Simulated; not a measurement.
# What LDA and CCSD(T) cost for C2H6F3NZr

C2H6F3NZr has 13 atoms, and is taken here as neutral and with spin multiplicity 1. A run at the CCSD(T)/def2-TZVPP level (326 basis functions) took 44 s, on one NVIDIA H100 GPU and 2 threads of an AMD EPYC 7R13 (Zen 3). Every run below took under a minute.

Neighbour distances include: Zr–F 1.91 to 1.92 Å, Zr–N 2.00 Å, Zr–C 3.05 Å, C–N 1.45 Å. Single points, computed with an electronic-structure code. Settings: core potential. Each run used one NVIDIA H100 GPU and 2 threads of an AMD EPYC 7R13 (Zen 3).

| Method | Basis | Energy (hartree) | Correlation energy (hartree) | HOMO–LUMO gap (eV) | Dipole (D) | Wall time | Notes |
| --- | --- | --- | --- | --- | --- | --- | --- |
| LDA | def2-TZVPP (326 functions) | −478.44062 | – | 3.86 | – | 3.8 s |  |
| revPBE-D4 | def2-TZVPP (326 functions) | −481.56847 | – | 4.04 | – | 8.5 s |  |
| B97M-V | def2-TZVPP (326 functions) | −481.53944 | – | 4.53 | – | 10 s |  |
| r²SCAN-D4 | def2-TZVPP (326 functions) | −481.47327 | – | 4.43 | 2.85 | 9.5 s | also forces |
| HSE06-D4 | def2-TZVPP (326 functions) | −481.16876 | – | 5.44 | – | 12 s |  |
| LC-ωPBE | def2-TZVPP (326 functions) | −481.41741 | – | 11.03 | – | 11 s |  |
| PBE0-D4 | def2-TZVPP (326 functions) | −481.19024 | – | 6.22 | – | 7.0 s |  |
| PBE-QIDH | def2-TZVPP (326 functions) | −481.07202 | – | – | – | 9.5 s | 6 frozen orbitals |
| MP2 | def2-QZVPP (603 functions) | −480.85715 | −1.82929 | – | – | 17 s | 6 frozen orbitals |
| RPA@PBE | def2-TZVPP (326 functions) | −481.45170 | −2.55883 | – | – | 11 s | 6 frozen orbitals |
| CCSD(T) | def2-TZVPP (326 functions) | −480.75162 | −1.74870 | – | – | 44 s | 6 frozen orbitals |

No ratio to LDA/def2-TZVPP is drawn for the higher levels, because of different settings or a GPU on a shared host.

The CCSD(T)/def2-TZVPP run was launched with `dft run in.yaml --threads 2 --pin off --events-out ev --progress --plain --max-ram 32768MiB --backend cuda --devices 0, --max-vram 18GiB`.

Each time is the wall time of a single run on a shared host, where other jobs can slow it. Other jobs may have used the GPU too. The program was a development build of December 2026, and later builds may differ in speed. Unless noted, its times include a search for a lower state from other starts. The results hold for the settings shown, and need not be converged.
